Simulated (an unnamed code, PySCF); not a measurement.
# Timings for C4H11Si: PBE, CCSD(T) and more

C4H11Si has 16 atoms, and is taken here as neutral and with spin multiplicity 2. A run at the CCSD(T)/def2-TZVPP level (320 basis functions) finished in 11 s in the unnamed code, on one NVIDIA H100 GPU and 4 threads of an AMD EPYC 7R13 (Zen 3).

Neighbour distances: Si–C 1.85 to 1.88 Å, C–H 1.09 Å. The geometry need not be a minimum. Single points, run with the unnamed code. Settings: unrestricted. Each run used one NVIDIA H100 GPU and 4 threads of an AMD EPYC 7R13 (Zen 3).

| Method | Basis | Energy (hartree) | Correlation energy (hartree) | Wall time | Notes |
| --- | --- | --- | --- | --- | --- |
| BLYP-D4 | def2-TZVPP (320 functions) | −448.50853 | – | 1.3 s |  |
| PBE-D4 | def2-TZVPP (320 functions) | −448.21454 | – | 1.4 s |  |
| B97M-V | def2-TZVPP (320 functions) | −448.52527 | – | 2.3 s |  |
| r²SCAN-D4 | def2-TZVPP (320 functions) | −448.47114 | – | 1.7 s |  |
| B3LYP-D4 | def2-TZVPP (320 functions) | −448.64492 | – | 1.4 s |  |
| PBE0-D4 | def2-TZVPP (320 functions) | −448.27906 | – | 1.8 s |  |
| ωB97M-V | def2-TZVPP (320 functions) | −448.46607 | – | 2.1 s |  |
| B2PLYP | def2-TZVPP (320 functions) | −448.31067 | – | 2.0 s | 9 frozen orbitals |
| MP2 | def2-QZVPP (628 functions) | −447.75534 | −0.85810 | 2.8 s | 9 frozen orbitals |
| RPA@PBE | def2-TZVPP (320 functions) | −448.24553 | −1.41700 | 2.2 s | 9 frozen orbitals |
| CCSD(T) | def2-TZVPP (320 functions) | −447.78764 | −0.90700 | 11 s | 9 frozen orbitals |

No ratio to PBE-D4/def2-TZVPP is drawn for the higher levels, because of different settings or searches for a lower state.

Another geometry was used too. Neighbour distances: Si–C 1.86 to 1.89 Å, C–H 1.10 Å. Single points, run with PySCF 2.14.0 (with in-house routines). Settings: unrestricted; density fitting.

| Method | Basis | Energy (hartree) | Dipole (D) |
| --- | --- | --- | --- |
| BP86-D3(BJ) | def2-TZVP (227 functions) | −448.62976 | 0.15 |
| r²SCAN-D3(BJ) | cc-pVDZ (129 functions) | −448.39173 | 0.13 |
| HF | def2-TZVP (227 functions) | −446.87532 | 0.04 |
| HSE06 | def2-TZVP (227 functions) | −448.29271 | 0.07 |

The CCSD(T)/def2-TZVPP run was launched with `dft run in.yaml --threads 4 --pin off --events-out ev --progress --plain --max-ram 46080MiB --backend cuda --devices 0, --max-vram 37GiB`.

Each time is the wall time of a single run on a shared host, where other jobs can slow it. Other jobs may have used the GPU too. The unnamed code was a development build of December 2026, and later builds may differ in speed. Unless noted, its times include a search for a lower state from other starts. The results hold for the settings shown, and need not be converged.
